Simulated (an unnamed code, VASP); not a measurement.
The cost of calculations on Cs3LiH4

The system is a crystal of composition Cs3LiH4. A relaxation of cell and atoms at the r²SCAN+rVV10 level (8 atoms, 6×6×4 k mesh) finished in 88 s in the unnamed code, on 4 threads of an Arm Neoverse V1.

Starting cell: 8 atoms, space group C2/m, edges of 8.414, 8.414 and 6.400 Å, angles of 98.1°, 98.1° and 31.8°, 29.51 Å³ per atom. Relaxation of cell and atoms, run with the unnamed code. Settings: plane waves to 500 eV with PAW; a 6×6×4 k mesh; no spin polarisation. r²SCAN+rVV10 took 88 s on 4 threads of an Arm Neoverse V1. Result: relaxed volume 29.90 Å³/atom, gap 2.35 eV.

The cell is the same as at the start above. Single point with forces, stress and fields on a grid, computed with VASP 6.6.1. Settings: plane waves to 750 eV with PAW (Cs_sv, H, Li_sv); a 6×6×4 k mesh; no spin polarisation; PBEsol. Result: gap 1.90 eV, pressure 0.0 GPa, largest force 0.008 eV/Å.

The r²SCAN+rVV10 run was launched with:
    dft run input.yaml --threads 4 --pin off --max-ram 4608MiB --backend cpu --events-out ev --progress --plain --runs-dir out

Times are wall-clock times, each measured once on a shared host, where other jobs can slow it. The unnamed code was a development build of December 2026, and later builds may differ in speed. Gaps are read on the k mesh, which can miss the band edges. Results belong to these settings; their convergence is not shown here.
